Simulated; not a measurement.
# Timings for C2H8ClNSi2: PBE, CCSD(T) and more

C2H8ClNSi2 (SMILES C=CN([SiH3])[SiH2]Cl) has 14 atoms, and is taken here as neutral and with spin multiplicity 1. A run at the CCSD(T)/def2-TZVPP level (331 basis functions) took 6.5 s, on one NVIDIA H100 GPU and 2 threads of an AMD EPYC 7R13 (Zen 3). Every run below took under ten seconds.

Neighbour distances include: Si–Cl 2.05 Å, Si–N 1.73 to 1.75 Å, C–N 1.40 Å, C–C 1.33 Å. Single points, computed with an electronic-structure code. Each run used one NVIDIA H100 GPU and 2 threads of an AMD EPYC 7R13 (Zen 3).

| Method | Basis | Energy (hartree) | Correlation energy (hartree) | HOMO–LUMO gap (eV) | Dipole (D) | Wall time | Notes |
| --- | --- | --- | --- | --- | --- | --- | --- |
| PBE-D4 | def2-TZVPP (331 functions) | −1174.45152 | – | 4.75 | 1.06 | 2.6 s | also forces |
| r²SCAN-D4 | def2-TZVPP (331 functions) | −1174.95226 | – | 5.19 | 1.11 | 3.0 s | also forces |
| B3LYP-D4 | def2-TZVPP (331 functions) | −1175.19966 | – | 6.38 | 1.13 | 3.1 s | also forces |
| PBE0-D4 | def2-TZVPP (331 functions) | −1174.56284 | – | 6.82 | – | 2.3 s |  |
| ωB97X-V | def2-TZVPP (331 functions) | −1174.91490 | – | 11.19 | – | 3.4 s |  |
| B2PLYP | def2-TZVPP (331 functions) | −1174.62369 | – | – | – | 2.7 s | 18 frozen orbitals |
| MP2 | def2-QZVPP (621 functions) | −1173.45018 | −1.04383 | – | – | 4.5 s | 18 frozen orbitals |
| CCSD(T) | def2-TZVPP (331 functions) | −1173.45087 | −1.08208 | – | – | 6.5 s | 18 frozen orbitals |

No ratio to PBE-D4/def2-TZVPP is drawn for the higher levels, because of different settings or a GPU on a shared host.

The CCSD(T)/def2-TZVPP run was launched with `dft run in.yaml --threads 2 --pin off --events-out ev --progress --plain --max-ram 22528MiB --backend cuda --devices 0, --max-vram 18GiB`.

Each time is the wall time of a single run on a shared host, where other jobs can slow it. Other jobs may have used the GPU too. The program was a development build of December 2026, and later builds may differ in speed. Unless noted, its times include a search for a lower state from other starts. The results hold for the settings shown, and need not be converged.
